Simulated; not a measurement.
# What PBE and r²SCAN cost for WTe

The system is a crystal of composition WTe. A run at the r²SCAN level (4 atoms, 12×12×12 k mesh) needed 38 s, on 1 thread of an Intel Xeon 6975P-C (Granite Rapids). Every run below took under a minute.

Starting cell: 4 atoms, space group R-3m, edges of 9.962 Å, angles of 18.7°, 22.23 Å³ per atom. Relaxation of cell and atoms, run with an electronic-structure code. Settings: plane waves to 420 eV with PAW; a 7×7×7 k mesh; no spin polarisation. PBE took 16 s on 1 thread of an Intel Xeon 6975P-C (Granite Rapids). Result: relaxed volume 24.18 Å³/atom, no gap.

Another cell: 4 atoms, space group R-3m, edges of 10.419 Å, angles of 18.4°, 24.68 Å³ per atom. Single point with forces and stress, computed with an electronic-structure code. Settings: plane waves to 500 eV with PAW; a 12×12×12 k mesh; no spin polarisation. r²SCAN took 38 s on 1 thread of an Intel Xeon 6975P-C (Granite Rapids). Result: no gap, pressure −1.4 GPa, largest force 0.252 eV/Å.

The r²SCAN run was launched with `dft run input.yaml --threads 1 --pin off --max-ram 2560MiB --backend cpu --events-out ev --progress --plain --runs-dir out`.

Each time is the wall time of a single run on a shared host, where other jobs can slow it. The times of the program are those of a development build of December 2026. The results hold for the settings shown, and need not be converged.
